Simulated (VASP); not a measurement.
# The cost of calculations on Be5Pd

The system is a crystal of composition Be5Pd. A relaxation of cell and atoms at the r²SCAN level (6 atoms, 12×12×12 k mesh) finished in 11 min in VASP, with 1 MPI rank on an Intel Xeon Platinum 8259CL (Cascade Lake).

Starting cell: 6 atoms, space group F-43m, edges of 4.226 Å, angles of 60°, 8.89 Å³ per atom. Relaxations of cell and atoms, computed with VASP 6.6.1. Settings: plane waves to 600 eV with PAW (Be, Pd); no spin polarisation.
- PBE-D3(BJ) (12×12×12 mesh): 90 s with 1 MPI rank on an Intel Xeon 6975P-C (Granite Rapids); relaxed volume 8.51 Å³/atom, no gap
- PBEsol (7×7×7 mesh): 28 s with 1 MPI rank on an Intel Xeon; relaxed volume 8.78 Å³/atom, no gap
- r²SCAN (12×12×12 mesh): 11 min with 1 MPI rank on an Intel Xeon Platinum 8259CL (Cascade Lake); relaxed volume 8.90 Å³/atom, no gap

No ratio to PBE-D3(BJ) is drawn for r²SCAN, since the runs differ in hardware and settings. The cell relaxes to 8.90 Å³ per atom with r²SCAN, against 8.51 with PBE-D3(BJ). The time of r²SCAN includes a first step with PBE, which took 90 s.

Each step of the r²SCAN run was launched with `mpirun -np 1 vasp_std > vasp.out`.

Each time is the wall time of a single run on a shared host, where other jobs can slow it. Results belong to these settings; their convergence is not shown here.
